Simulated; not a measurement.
# C3H8OSSi2 at 3 levels of theory: results, times and hardware

C3H8OSSi2 (SMILES C1C2O[SiH2]C1S[SiH2]2) has 15 atoms, and is taken here as neutral and with spin multiplicity 1. A run at the CCSD(T)/def2-SVP level (150 basis functions) needed 30 s, on 4 threads of an Arm Neoverse V1. Every run below took under a minute.

Neighbour distances include: Si–S 2.18 Å, C–S 1.88 Å, Si–O 1.71 Å, Si–C 1.91 to 1.93 Å. Single points, computed with an electronic-structure code. Each run used 4 threads of an Arm Neoverse V1.
- MP2 (def2-TZVPP, 362 functions; 19 frozen orbitals): 13 s; energy −1169.82501 hartree, correlation energy −1.15179 hartree
- CCSD(T) (def2-SVP, 150 functions; 19 frozen orbitals): 30 s; energy −1169.12607 hartree, correlation energy −1.02028 hartree

No cost ratio is given, since the runs differ in settings.

Another geometry was used too. Neighbour distances include: Si–S 2.14 Å, C–S 1.85 Å, Si–O 1.63 Å, Si–C 1.91 Å. Single point, run with an electronic-structure code. Settings: def2-SVP (150 functions); no search from other starts. r²SCAN-D4 took 2.9 s on 4 threads of an Arm Neoverse V1. Result: energy −1170.94036 hartree.

The CCSD(T)/def2-SVP run was launched with `dft run input.yaml --threads 4 --pin off --max-ram 7830MiB --events-out events.jsonl --progress --plain --runs-dir runs`.

Each time is the wall time of a single run on a host shared with other jobs, which makes it rough. The times of the program are those of a development build of December 2026. Unless noted, its times include a search for a lower state from other starts. Results belong to these settings; their convergence is not shown here.
